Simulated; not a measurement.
# What HF and r²SCAN cost for AlSi2H3Cl

AlSi2H3Cl has 7 atoms, and is taken here with a charge of −1 and with spin multiplicity 1. A run at the r²SCAN-D4/def2-SVPD level (123 basis functions) finished in 2.4 s, on 2 threads of an Intel Xeon Platinum 8259CL (Cascade Lake). Every run below took under ten seconds.

Neighbour distances include: Al–Cl 2.12 Å, Si–Si 2.23 Å, Al–Si 2.49 to 2.52 Å, Si–H 1.54 Å. Single points, run with an electronic-structure code. Each one ran with 2 threads of an Intel Xeon Platinum 8259CL (Cascade Lake).
- r²SCAN-D4 (def2-SVPD, 123 functions; no search from other starts): 2.4 s; energy −1282.96646 hartree, HOMO–LUMO gap 1.57 eV
- HF (STO-3G, 39 functions): 0.28 s; energy −1266.36091 hartree

No ratio is drawn from the two times, since the runs differ in settings.

The r²SCAN-D4/def2-SVPD run was launched with `dft run input.yaml --threads 2 --pin off --max-ram 4350MiB --events-out events.jsonl --progress --plain --runs-dir runs`.

Each time is the wall time of a single run on a shared host, where other jobs can slow it. The program was a development build of December 2026, and later builds may differ in speed. Unless noted, its times include a search for a lower state from other starts. The results hold for the settings shown, and need not be converged.
